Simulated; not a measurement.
# The cost of calculations on K2Ge2O3

The system is a crystal of composition K2Ge2O3. A run at the r²SCAN level (14 atoms, 4×4×4 k mesh) finished in 47 s, on 1 thread of an Arm Neoverse V1. Every run below took under a minute.

Cell: 14 atoms, space group I2_13, edges of 6.935 Å, angles of 109.5°, 18.34 Å³ per atom. Single points with forces and stress, run with an electronic-structure code. Settings: a 4×4×4 k mesh; no spin polarisation. Each run used 1 thread of an Arm Neoverse V1.

| Method | Basis | Gap (eV) | Pressure (GPa) | Largest force (eV/Å) | Wall time | Notes |
| --- | --- | --- | --- | --- | --- | --- |
| PBE | PAW, 420 eV | 1.71 | 3.3 | 0.443 | 14 s |  |
| r²SCAN | PAW, 500 eV | 2.02 | −0.2 | 0.120 | 47 s | also populations and field gradients |

No ratio is drawn from the two times, since the runs differ in settings.

The r²SCAN run was launched with `dft run input.yaml --threads 1 --pin off --max-ram 2560MiB --backend cpu --events-out ev --progress --plain --runs-dir out`.

Each time is the wall time of a single run on a shared host, where other jobs can slow it. The program was a development build of December 2026, and later builds may differ in speed. Gaps are read on the k mesh, which can miss the band edges. Results belong to these settings; their convergence is not shown here.
